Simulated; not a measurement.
# What r²SCAN and CCSD(T) cost for C3H13BNP

C3H13BNP (SMILES C[N+](C)(C)[BH2-]P) has 19 atoms, and is taken here as neutral and with spin multiplicity 1. A run at the CCSD(T)/def2-SVP level (153 basis functions) needed 31 s, on 4 threads of an Arm Neoverse V1. Every run below took under a minute.

Neighbour distances include: B–P 1.99 Å, C–N 1.48 Å, B–N 1.66 Å, P–H 1.42 to 1.43 Å. Single points, computed with an electronic-structure code. Each one ran with 4 threads of an Arm Neoverse V1.

| Method | Basis | Energy (hartree) | Correlation energy (hartree) | Wall time | Notes |
| --- | --- | --- | --- | --- | --- |
| MP2 | def2-TZVPP (379 functions) | −542.16044 | −1.04896 | 11 s | 10 frozen orbitals |
| CCSD(T) | def2-SVP (153 functions) | −541.74495 | −0.96829 | 31 s | 10 frozen orbitals |

No cost ratio is given, since the runs differ in settings.

Another geometry was used too. Neighbour distances include: B–P 1.98 Å, C–N 1.46 Å, B–N 1.64 Å, P–H 1.38 to 1.39 Å. Single point, run with an electronic-structure code. Settings: def2-SVP (153 functions); no search from other starts. r²SCAN-D4 took 2.1 s on 4 threads of an Arm Neoverse V1. Result: energy −542.68079 hartree.

The CCSD(T)/def2-SVP run was launched with `dft run input.yaml --threads 4 --pin off --max-ram 7830MiB --events-out events.jsonl --progress --plain --runs-dir runs`.

Each time is the wall time of a single run on a host shared with other jobs, which makes it rough. The program was a development build of December 2026, and later builds may differ in speed. Unless noted, its times include a search for a lower state from other starts. Results belong to these settings; their convergence is not shown here.
